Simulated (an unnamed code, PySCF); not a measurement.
C7H4OS: results and run times by method

C7H4OS (SMILES C#Cc1cc(=S)cco1) has 13 atoms, and is taken here as neutral and with spin multiplicity 1. An NMR calculation at the PBE0/6-31G* level (138 basis functions) finished in 14 s in PySCF, on 1 thread of an AMD EPYC 7B13 (Zen 3).

Neighbour distances: C–S 1.65 Å, C–O 1.34 to 1.36 Å, C–C 1.20 to 1.44 Å, C–H 1.05 to 1.08 Å. NMR calculations, computed with PySCF 2.14.0 (with in-house routines). Settings: density fitting.

Method  Basis                     Mean C shielding (ppm)  Mean H shielding (ppm)  HOMO–LUMO gap (eV)  Wall time  Hardware                                             Notes
PW91    pcSseg-1 (180 functions)  46.0                    25.49                   1.68                51 s       1 thread, Intel Xeon Platinum 8259CL (Cascade Lake)
HSE06   6-31G (93 functions)      70.3                    26.04                   3.25                20 s       1 thread, Intel Xeon Platinum 8259CL (Cascade Lake)  continuum solvent, acetonitrile
PBE0    6-31G* (138 functions)    69.6                    26.32                   3.65                14 s       1 thread, AMD EPYC 7B13 (Zen 3)

No ratio to PW91/pcSseg-1 is drawn for HSE06/6-31G or PBE0/6-31G*, since the runs differ in hardware or settings.

Neighbour distances: C–S 1.65 Å, C–O 1.34 to 1.36 Å, C–C 1.20 to 1.44 Å, C–H 1.05 to 1.08 Å. Single point, computed with the unnamed code. Settings: def2-SVP (150 functions); no search from other starts; r²SCAN-D4. Result: energy −741.86432 hartree.

The r²SCAN-D4/def2-SVP run was launched with:
    dft run input.yaml --threads 4 --pin off --max-ram 7830MiB --events-out events.jsonl --progress --plain --runs-dir runs

Times are wall-clock times, each measured once on a shared host, where other jobs can slow it. The unnamed code was a development build of December 2026. Results belong to these settings; their convergence is not shown here.
